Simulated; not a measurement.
How long does PBE0 take for Na4H5?

Na4H5 has 9 atoms, and is taken here with a charge of +1 and with spin multiplicity 3, which need not be its ground state. A run at the PBE0-D4/def2-TZVP level (158 basis functions) took 6.5 s, on 4 threads of an Arm Neoverse V1. Every run below took under ten seconds.

Neighbour distances: Na–Na 3.30 to 3.61 Å, Na–H 2.04 to 2.25 Å, H–H 0.77 Å. No bond of normal length joins Na4H3 and H2, which come within 2.62 Å. Single points, run with an electronic-structure code. Settings: def2-TZVP (158 functions); unrestricted; no search from other starts. Each run used 4 threads of an Arm Neoverse V1.

Method     Energy (hartree)  Wall time  Notes
PBE-D4     −651.38029        3.3 s      started from an earlier run
r²SCAN-D4  −651.72802        8.5 s      started from an earlier run
PBE0-D4    −651.43302        6.5 s

No ratio to PBE-D4 is drawn for r²SCAN-D4 or PBE0-D4, because of different settings or a start from an earlier run.

The PBE0-D4 run was launched with:
    dft run in.yaml --threads 4 --pin off --events-out ev --progress --plain --max-ram 3916MiB

Times are wall-clock times, each measured once on a shared host, where other jobs can slow it. The times of the program are those of a development build of December 2026. Results belong to these settings; their convergence is not shown here.
